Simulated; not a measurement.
Timings for Mo5B2P: PBE, r²SCAN and more

The system is a crystal of composition Mo5B2P. A relaxation of cell and atoms at the r²SCAN level (16 atoms, 8×8×8 k mesh) needed 4.0 min, on 4 threads of an Arm Neoverse V1. Every run below took under five minutes.

Starting cell: 16 atoms, space group I4/mcm, edges of 7.000 Å, angles of 129.4°, 129.4° and 74.4°, 12.49 Å³ per atom. Relaxations of cell and atoms, run with an electronic-structure code. Settings: an 8×8×8 k mesh; no spin polarisation. Hardware for each run: 4 threads of an Arm Neoverse V1.

Method      Basis        Relaxed volume (Å³/atom)  Gap (eV)  Wall time
PBE-D3(BJ)  PAW, 420 eV  12.14                     none      2.2 min
PBEsol      PAW, 420 eV  12.18                     none      1.8 min
r²SCAN      PAW, 500 eV  12.36                     none      4.0 min

No ratio to PBE-D3(BJ) is drawn for r²SCAN, since the runs differ in settings.

The r²SCAN run was launched with:
    dft run input.yaml --threads 4 --pin off --max-ram 10240MiB --backend cpu --events-out ev --progress --plain --runs-dir out

Times are wall-clock times, each measured once on a host shared with other jobs, which makes it rough. The times of the program are those of a development build of December 2026. The results hold for the settings shown, and need not be converged.
